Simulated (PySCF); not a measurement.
# What PBE and ωB97X cost for C2H3NPb

C2H3NPb has 7 atoms, and is taken here with a charge of +2 and with spin multiplicity 1. A run at the ωB97X level (83 basis functions) took 3.7 s in PySCF, on 2 threads of an Arm Neoverse V1, building on an earlier run. Every run below took under ten seconds.

Neighbour distances: Pb–N 2.29 Å, C–N 1.17 Å, C–C 1.43 Å, C–H 1.11 Å. Single points with forces, run with PySCF 2.14.0. Settings: Pb def2-SVP with ECP60, N def2-SVP, C def2-SVP, H def2-SVP (83 functions); density fitting; started from an earlier run. Hardware for each run: 2 threads of an Arm Neoverse V1.

| Method | Energy (hartree) | HOMO–LUMO gap (eV) | Wall time |
| --- | --- | --- | --- |
| PBE | −324.73441 | 3.82 | 3.4 s |
| ωB97X | −324.86493 | 10.27 | 3.7 s |

No cost ratio is given, because of a start from an earlier run.

The ωB97X run was launched with `OMP_NUM_THREADS=2 python run.py`.

Each time is the wall time of a single run on a shared host, where other jobs can slow it. The results hold for the settings shown, and need not be converged.
